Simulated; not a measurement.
# GaPO2: results and run times by method

GaPO2 (SMILES [O]1[P]2[O][Ga]12) has 4 atoms, and is taken here as neutral and with spin multiplicity 3, which need not be its ground state. A run at the PBE0/def2-TZVPD level (177 basis functions) took 17 s, on 1 thread of an Intel Xeon Platinum 8375C (Ice Lake). Every run below took under a minute.

Neighbour distances: Ga–P 2.59 Å, Ga–O 1.93 Å, P–O 1.63 Å. Single points, computed with an electronic-structure code. Settings: unrestricted. Each run used 1 thread of an Intel Xeon Platinum 8375C (Ice Lake).

| Method | Basis | Energy (hartree) | Wall time | Notes |
| --- | --- | --- | --- | --- |
| r²SCAN-D4 | def2-SVP (78 functions) | −2416.08578 | 2.8 s | no search from other starts |
| HF | STO-3G (37 functions) | −2385.60109 | 9.6 s |  |

No ratio is drawn from the two times, since the runs differ in settings. ⟨S²⟩ of the unrestricted determinant reaches 2.53, against 2.00 for a pure spin state.

Another geometry was used too. Neighbour distances: Ga–P 2.75 Å, Ga–O 2.16 Å, P–O 1.55 Å. Single point, computed with an electronic-structure code. Settings: def2-TZVPD (177 functions); unrestricted. PBE0 took 17 s on 1 thread of an Intel Xeon Platinum 8375C (Ice Lake). Result: energy −2416.19100 hartree.

The PBE0/def2-TZVPD run was launched with `dft run input.yaml --threads 1 --pin off --max-ram 2610MiB --events-out events.jsonl --progress --plain --runs-dir runs`.

Times are wall-clock times, each measured once on a host shared with other jobs, which makes it rough. The times of the program are those of a development build of December 2026. Unless noted, its times include a search for a lower state from other starts. The results hold for the settings shown, and need not be converged.
